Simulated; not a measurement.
# LaTaNO2: results and run times by method

The system is a crystal of composition LaTaNO2. A relaxation of cell and atoms at the r²SCAN level (10 atoms, 10×10×10 k mesh) took 6.0 min, on 4 threads of an AMD EPYC (Zen 3). Every run below took under ten minutes.

Starting cell: 10 atoms, space group Imma, edges of 5.754 Å, angles of 121.1°, 89.2° and 119.8°, 13.38 Å³ per atom. Relaxations of cell and atoms, run with an electronic-structure code. Settings: a 10×10×10 k mesh; no spin polarisation. Hardware for each run: 4 threads of an AMD EPYC (Zen 3).
- PBE-D3(BJ) (plane waves to 420 eV with PAW; also fields on a grid): 5.3 min; relaxed volume 13.13 Å³/atom, no gap
- PBEsol (plane waves to 420 eV with PAW): 5.3 min; relaxed volume 12.96 Å³/atom, no gap
- r²SCAN (plane waves to 500 eV with PAW): 6.0 min; relaxed volume 13.18 Å³/atom, no gap

No ratio to PBE-D3(BJ) is drawn for r²SCAN, since the runs differ in settings.

The r²SCAN run was launched with `dft run input.yaml --threads 4 --pin off --max-ram 10240MiB --backend cpu --events-out ev --progress --plain --runs-dir out`.

Each time is the wall time of a single run on a host shared with other jobs, which makes it rough. The program was a development build of December 2026, and later builds may differ in speed. The results hold for the settings shown, and need not be converged.
